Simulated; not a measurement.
# The cost of calculations on CH3CuOS

CH3CuOS (SMILES C=[O+][Cu-][SH]) has 7 atoms, and is taken here as neutral and with spin multiplicity 1. A run at the CCSD(T)/def2-TZVP level (162 basis functions) took 31 s, on 2 threads of an Intel Xeon 6975P-C (Granite Rapids). Every run below took under a minute.

Neighbour distances include: Cu–S 2.14 Å, Cu–O 1.90 Å, C–O 1.22 Å, S–H 1.36 Å. Single points, computed with an electronic-structure code. Each run used 2 threads of an Intel Xeon 6975P-C (Granite Rapids).
- PBE0 (def2-TZVPD, 198 functions; also forces): 4.2 s; energy −2153.41944 hartree, HOMO–LUMO gap 2.67 eV, dipole 8.14 D
- CCSD(T) (def2-TZVP, 162 functions; 12 frozen orbitals): 31 s; energy −2152.24440 hartree, correlation energy −1.23059 hartree

No cost ratio is given, since the runs differ in settings.

Another geometry was used too. Neighbour distances include: Cu–S 2.10 Å, Cu–O 1.73 Å, C–O 1.23 Å, S–H 1.32 Å. Single point, computed with an electronic-structure code. Settings: def2-SVP (92 functions); no search from other starts. r²SCAN-D4 took 0.97 s on 2 threads of an Intel Xeon 6975P-C (Granite Rapids). Result: energy −2153.31645 hartree, HOMO–LUMO gap 1.40 eV.

The CCSD(T)/def2-TZVP run was launched with `dft run input.yaml --threads 2 --pin off --max-ram 4350MiB --events-out events.jsonl --progress --plain --runs-dir runs`.

Times are wall-clock times, each measured once on a shared host, where other jobs can slow it. The times of the program are those of a development build of December 2026. Unless noted, its times include a search for a lower state from other starts. Results belong to these settings; their convergence is not shown here.
